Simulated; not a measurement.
# The cost of calculations on Cu6O4

Cu6O4 has 10 atoms, and is taken here with a charge of −1 and with spin multiplicity 2. A run at the PBE0-D4/def2-SVP level (242 basis functions) needed 80 s, on 4 threads of an Arm Neoverse V1, building on an earlier run. Every run below took under five minutes.

Neighbour distances: Cu–Cu 2.37 to 2.86 Å, Cu–O 1.79 to 2.02 Å. Single points, computed with an electronic-structure code. Settings: def2-SVP (242 functions); unrestricted; no search from other starts; started from an earlier run. Each run used 4 threads of an Arm Neoverse V1.
- PBE-D4 (also forces): 32 s; energy −10140.87496 hartree
- r²SCAN-D4: 77 s; energy −10142.43431 hartree
- PBE0-D4: 80 s; energy −10140.77179 hartree

No ratio to PBE-D4 is drawn for r²SCAN-D4 or PBE0-D4, since the runs differ in settings. ⟨S²⟩ of the unrestricted determinant reaches 1.57, against 0.75 for a pure spin state.

The PBE0-D4 run was launched with `dft run in.yaml --threads 4 --pin off --events-out ev --progress --plain --max-ram 6963MiB`.

Each time is the wall time of a single run on a host shared with other jobs, which makes it rough. The times of the program are those of a development build of December 2026. Results belong to these settings; their convergence is not shown here.
